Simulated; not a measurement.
How long does CCSD(T) take for Al3P2?

Al3P2 has 5 atoms, and is taken here with a charge of +1 and with spin multiplicity 1. A run at the CCSD(T)/def2-TZVPP level (210 basis functions) took 31 s, on 4 threads of an Arm Neoverse V1, building on an earlier run.

Neighbour distances: P–P 2.10 Å, Al–P 2.41 to 2.70 Å, Al–Al 2.77 Å. Single points, run with an electronic-structure code. Settings: no search from other starts. Hardware for each run: 4 threads of an Arm Neoverse V1.

Method     Basis                       Energy (hartree)  Correlation energy (hartree)  HOMO–LUMO gap (eV)  Wall time  Notes
BLYP-D4    def2-TZVP (185 functions)   −1409.85575       –                             0.94                1.9 s      started from an earlier run
PBE-D4     def2-TZVP (185 functions)   −1409.11144       –                             0.91                2.3 s      started from an earlier run; also forces
B97M-V     def2-TZVP (185 functions)   −1409.44710       –                             1.09                7.0 s      started from an earlier run
r²SCAN-D4  def2-TZVP (185 functions)   −1409.66064       –                             0.99                4.7 s      started from an earlier run
HF         6-31G (65 functions)        −1406.81722       –                             6.62                0.35 s
B3LYP-D4   6-31G (65 functions)        −1409.70344       –                             2.02                0.90 s
PBE0-D4    def2-TZVP (185 functions)   −1409.21263       –                             2.30                3.8 s      started from an earlier run
MP2        def2-TZVP (185 functions)   −1407.49195       −0.46281                      –                   2.5 s      25 frozen orbitals; started from an earlier run
RPA@PBE    def2-TZVP (185 functions)   −1407.77877       −0.81144                      –                   4.0 s      25 frozen orbitals; started from an earlier run
CCSD(T)    def2-TZVPP (210 functions)  −1407.56899       −0.53945                      –                   31 s       25 frozen orbitals; started from an earlier run

No ratio to PBE-D4/def2-TZVP is drawn for the higher levels, since the runs differ in settings.

The CCSD(T)/def2-TZVPP run was launched with:
    dft run in.yaml --threads 4 --pin off --events-out ev --progress --plain --max-ram 4787MiB

Times are wall-clock times, each measured once on a host shared with other jobs, which makes it rough. The times of the program are those of a development build of December 2026. The results hold for the settings shown, and need not be converged.
